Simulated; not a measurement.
# Timings for CH2FGaSe: HF and r²SCAN

CH2FGaSe (SMILES [CH2][Se].[F][Ga]) has 6 atoms, and is taken here as neutral and with spin multiplicity 3, which need not be its ground state. A run at the r²SCAN-D4/def2-SVP level (102 basis functions) finished in 6.3 s, on 2 threads of an Arm Neoverse V1. Every run below took under ten seconds.

Neighbour distances: C–Se 1.86 Å, Ga–F 1.81 Å, C–H 1.09 Å. No bond of normal length joins CH2Se and GaF, which come within 2.50 Å. Single points, run with an electronic-structure code. Settings: unrestricted. Each one ran with 2 threads of an Arm Neoverse V1.

| Method | Basis | Energy (hartree) | Wall time | Notes |
| --- | --- | --- | --- | --- |
| r²SCAN-D4 | def2-SVP (102 functions) | −4464.80437 | 6.3 s | no search from other starts |
| HF | STO-3G (48 functions) | −4411.08826 | 9.6 s |  |

No ratio is drawn from the two times, since the runs differ in settings. ⟨S²⟩ of the unrestricted determinant reaches 2.18, against 2.00 for a pure spin state.

The r²SCAN-D4/def2-SVP run was launched with `dft run input.yaml --threads 2 --pin off --max-ram 4350MiB --events-out events.jsonl --progress --plain --runs-dir runs`.

Times are wall-clock times, each measured once on a host shared with other jobs, which makes it rough. The times of the program are those of a development build of December 2026. Unless noted, its times include a search for a lower state from other starts. The results hold for the settings shown, and need not be converged.
